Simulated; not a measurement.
# How long does CCSD(T) take for Mg2H2Cl2?

Mg2H2Cl2 has 6 atoms, and is taken here as neutral and with spin multiplicity 1. A run at the CCSD(T)/def2-TZVPP level (176 basis functions) finished in 24 s, on 2 threads of an Intel Xeon 6975P-C (Granite Rapids), building on an earlier run. Every run below took under a minute.

Neighbour distances: Mg–Cl 2.40 Å, Mg–Mg 3.38 Å, Mg–H 1.69 Å. Single points, run with an electronic-structure code. Settings: no search from other starts; started from an earlier run. Each run used 2 threads of an Intel Xeon 6975P-C (Granite Rapids).

| Method | Basis | Energy (hartree) | Correlation energy (hartree) | HOMO–LUMO gap (eV) | Wall time | Notes |
| --- | --- | --- | --- | --- | --- | --- |
| BLYP-D4 | def2-TZVP (150 functions) | −1321.96530 | – | 4.93 | 1.1 s |  |
| revPBE-D4 | def2-TZVP (150 functions) | −1321.70360 | – | 5.05 | 1.1 s |  |
| B97M-V | def2-TZVP (150 functions) | −1321.64632 | – | 5.41 | 3.7 s |  |
| r²SCAN-D4 | def2-TZVP (150 functions) | −1321.84627 | – | 5.68 | 2.2 s |  |
| HF | def2-TZVP (150 functions) | −1319.58922 | – | 12.03 | 0.90 s |  |
| B3LYP-D4 | def2-TZVP (150 functions) | −1322.04269 | – | 6.43 | 1.6 s |  |
| HSE06-D4 | def2-TZVP (150 functions) | −1321.41504 | – | 6.09 | 1.6 s |  |
| ωB97M-V | def2-TZVP (150 functions) | −1321.88549 | – | 10.36 | 4.5 s |  |
| PBE-QIDH | def2-TZVP (150 functions) | −1321.20215 | – | – | 2.4 s | 12 frozen orbitals |
| MP2 | def2-TZVP (150 functions) | −1320.36783 | −0.77859 | – | 1.1 s | 12 frozen orbitals |
| RPA@PBE | def2-TZVP (150 functions) | −1320.81288 | −1.26284 | – | 2.2 s | 12 frozen orbitals |
| CCSD(T) | def2-TZVPP (176 functions) | −1320.46165 | −0.87181 | – | 24 s | 12 frozen orbitals |

No ratio to BLYP-D4/def2-TZVP is drawn for the higher levels, because of different settings or a start from an earlier run.

The CCSD(T)/def2-TZVPP run was launched with `dft run in.yaml --threads 2 --pin off --events-out ev --progress --plain --max-ram 4352MiB`.

Times are wall-clock times, each measured once on a shared host, where other jobs can slow it. The program was a development build of December 2026, and later builds may differ in speed. Results belong to these settings; their convergence is not shown here.
